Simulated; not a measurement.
# Li2Br2: results and run times by method

The system is a sheet of composition Li2Br2. A run at the r²SCAN level (4 atoms, 6×6×1 k mesh) needed 72 s, on 1 thread of an Arm Neoverse V2.

Cell: 4 atoms, edges of 3.769, 3.769 and 29.289 Å, angles of 90°. Single points with forces, stress, bands on a path, DOS, Bader charges, populations and fields on a grid, run with an electronic-structure code. Settings: a 6×6×1 k mesh; no spin polarisation. Each one ran with 1 thread of an Arm Neoverse V2.
- PBE (plane waves to 420 eV with PAW): 44 s; gap 4.99 eV, largest force 0.003 eV/Å
- r²SCAN (plane waves to 500 eV with PAW): 72 s; gap 5.83 eV, largest force 0.060 eV/Å

No ratio is drawn from the two times, since the runs differ in settings.

The r²SCAN run was launched with `dft run input.yaml --threads 1 --pin off --max-ram 2048MiB --backend cpu --events-out ev --progress --plain --runs-dir out`.

Times are wall-clock times, each measured once on a shared host, where other jobs can slow it. The program was a development build of December 2026, and later builds may differ in speed. Gaps are read on the k mesh, which can miss the band edges. The results hold for the settings shown, and need not be converged.
